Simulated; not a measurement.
# C3H7NO: results and run times by method

C3H7NO (SMILES CC1OC1N) has 12 atoms, and is taken here as neutral and with spin multiplicity 1. A run at the CCSD(T)/def2-SVP level (105 basis functions) took 17 s, on 2 threads of an Intel Xeon at 2.5 GHz (Skylake/Cascade Lake).

Neighbour distances include: C–O 1.44 to 1.45 Å, C–N 1.41 Å, C–C 1.47 to 1.51 Å, N–H 1.03 Å. Single points, run with an electronic-structure code. Each run used 2 threads of an Intel Xeon at 2.5 GHz (Skylake/Cascade Lake).

| Method | Basis | Energy (hartree) | Correlation energy (hartree) | Wall time | Notes |
| --- | --- | --- | --- | --- | --- |
| MP2 | def2-TZVPP (253 functions) | −248.00298 | −0.96067 | 13 s | 5 frozen orbitals |
| CCSD(T) | def2-SVP (105 functions) | −247.60017 | −0.84447 | 17 s | 5 frozen orbitals |

No ratio is drawn from the two times, since the runs differ in settings.

Another geometry was used too. Neighbour distances include: C–O 1.41 Å, C–N 1.41 Å, C–C 1.47 to 1.51 Å, N–H 1.01 Å. Single point, computed with an electronic-structure code. Settings: def2-SVP (105 functions); no search from other starts. r²SCAN-D4 took 2.5 s on 2 threads of an Intel Xeon at 2.5 GHz (Skylake/Cascade Lake). Result: energy −248.14038 hartree, HOMO–LUMO gap 7.35 eV.

The CCSD(T)/def2-SVP run was launched with `dft run input.yaml --threads 2 --pin off --max-ram 5220MiB --events-out events.jsonl --progress --plain --runs-dir runs`.

Times are wall-clock times, each measured once on a shared host, where other jobs can slow it. The program was a development build of December 2026, and later builds may differ in speed. Unless noted, its times include a search for a lower state from other starts. The results hold for the settings shown, and need not be converged.
